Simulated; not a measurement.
# C2H3Si2: results and run times by method

C2H3Si2 (SMILES C=C=[Si]=[Si-2].[H+]) has 7 atoms, and is taken here with a charge of −1 and with spin multiplicity 1. A run at the r²SCAN-D4/def2-SVPD level (112 basis functions) needed 2.7 s, on 2 threads of an Intel Xeon at 2.5 GHz (Skylake/Cascade Lake). Every run below took under ten seconds.

Neighbour distances: Si–Si 2.16 Å, Si–C 1.80 Å, C–C 1.33 Å, C–H 1.10 to 1.11 Å. No bond of normal length joins C2H2Si2 and H, which come within 2.01 Å. Single points, run with an electronic-structure code. Hardware for each run: 2 threads of an Intel Xeon at 2.5 GHz (Skylake/Cascade Lake).

| Method | Basis | Energy (hartree) | HOMO–LUMO gap (eV) | Wall time | Notes |
| --- | --- | --- | --- | --- | --- |
| r²SCAN-D4 | def2-SVPD (112 functions) | −656.50494 | 0.40 | 2.7 s | no search from other starts |
| HF | STO-3G (31 functions) | −647.23256 | – | 0.45 s |  |

No ratio is drawn from the two times, since the runs differ in settings. The highest filled level lies above zero in at least one run, where the extra charge is then held only by the finite basis.

The r²SCAN-D4/def2-SVPD run was launched with `dft run input.yaml --threads 2 --pin off --max-ram 4350MiB --events-out events.jsonl --progress --plain --runs-dir runs`.

Each time is the wall time of a single run on a shared host, where other jobs can slow it. The program was a development build of December 2026, and later builds may differ in speed. Unless noted, its times include a search for a lower state from other starts. The results hold for the settings shown, and need not be converged.
